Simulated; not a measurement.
# LiSi2: results and run times by method

LiSi2 has 3 atoms, and is taken here with a charge of −1 and with spin multiplicity 3, which need not be its ground state. A run at the PBE0-D4/def2-TZVPD level (103 basis functions) took 2.7 s, on 4 threads of an Arm Neoverse V2. Every run below took under ten seconds.

Neighbour distances: Si–Si 2.12 Å, Li–Si 2.55 Å. Single points, computed with an electronic-structure code. Settings: def2-TZVPD (103 functions); unrestricted; no search from other starts. Hardware for each run: 4 threads of an Arm Neoverse V2.
- PBE-D4 (started from an earlier run): 1.1 s; energy −586.15608 hartree
- r²SCAN-D4 (started from an earlier run): 2.7 s; energy −586.40413 hartree
- PBE0-D4: 2.7 s; energy −586.20140 hartree

No ratio to PBE-D4 is drawn for r²SCAN-D4 or PBE0-D4, because of different settings or a start from an earlier run. The highest filled level lies above zero in at least one run, where the extra charge is then held only by the finite basis.

The PBE0-D4 run was launched with `dft run in.yaml --threads 4 --pin off --events-out ev --progress --plain --max-ram 3916MiB`.

Each time is the wall time of a single run on a shared host, where other jobs can slow it. The times of the program are those of a development build of December 2026. The results hold for the settings shown, and need not be converged.
